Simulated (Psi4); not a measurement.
What HF and MP3 cost for C2H4B

C2H4B (SMILES B[C]=C) has 7 atoms, and is taken here as neutral and with spin multiplicity 4, which need not be its ground state. A run at the MP3/def2-TZVP level (117 basis functions) needed 54 s in Psi4, on 1 thread of an Intel Xeon Platinum 8259CL (Cascade Lake). Every run below took under five minutes.

Neighbour distances: C–C 1.29 Å, B–C 1.46 Å, C–H 1.08 Å, B–H 1.17 Å. Single points, computed with Psi4 1.11. Settings: def2-TZVP (117 functions); unrestricted.

Method      Energy (hartree)  Correlation energy (hartree)  Dipole (D)  Wall time  Hardware                                             Notes
HF          −102.56519        –                             1.56        9.9 s      1 thread, Intel Xeon Platinum 8259CL (Cascade Lake)
ωB97M-V     −103.16591        –                             2.04        3.0 min    1 thread, Intel Xeon 6975P-C (Granite Rapids)
DSD-PBEP86  −103.00334        –                             –           60 s       1 thread, Intel Xeon Platinum 8259CL (Cascade Lake)  3 frozen orbitals; density fitting for correlation
MP2         −102.90124        −0.33605                      –           20 s       1 thread, Intel Xeon Platinum 8259CL (Cascade Lake)  3 frozen orbitals
MP3         −102.94099        −0.37580                      –           54 s       1 thread, Intel Xeon Platinum 8259CL (Cascade Lake)  3 frozen orbitals

With matching settings and hardware, MP2 took about 2.0 times as long as HF. No ratio to HF is drawn for ωB97M-V, DSD-PBEP86 or MP3, since the runs differ in hardware or settings.

The MP3 run was launched with:
    psi4 -n 1 c2h4b.inp c2h4b.out

Times are wall-clock times, each measured once on a host shared with other jobs, which makes it rough. The results hold for the settings shown, and need not be converged.
